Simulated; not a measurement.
# C4H8AlN: results and run times by method

C4H8AlN (SMILES C#C[CH2][AlH][CH2]N) has 14 atoms, and is taken here as neutral and with spin multiplicity 1. A run at the r²SCAN-D4/def2-SVP level (128 basis functions) finished in 1.6 s, on 2 threads of an Intel Xeon 6975P-C (Granite Rapids). Every run below took under ten seconds.

Neighbour distances include: Al–C 2.02 to 2.03 Å, C–N 1.48 Å, C–C 1.20 to 1.45 Å, Al–H 1.55 Å. Single points, run with an electronic-structure code. Each one ran with 2 threads of an Intel Xeon 6975P-C (Granite Rapids).

| Method | Basis | Energy (hartree) | HOMO–LUMO gap (eV) | Wall time | Notes |
| --- | --- | --- | --- | --- | --- |
| r²SCAN-D4 | def2-SVP (128 functions) | −453.92532 | 2.91 | 1.6 s | no search from other starts |
| HF | STO-3G (42 functions) | −446.93477 | – | 0.26 s |  |

No cost ratio is given, since the runs differ in settings.

The r²SCAN-D4/def2-SVP run was launched with `dft run input.yaml --threads 2 --pin off --max-ram 5220MiB --events-out events.jsonl --progress --plain --runs-dir runs`.

Times are wall-clock times, each measured once on a shared host, where other jobs can slow it. The times of the program are those of a development build of December 2026. Unless noted, its times include a search for a lower state from other starts. Results belong to these settings; their convergence is not shown here.
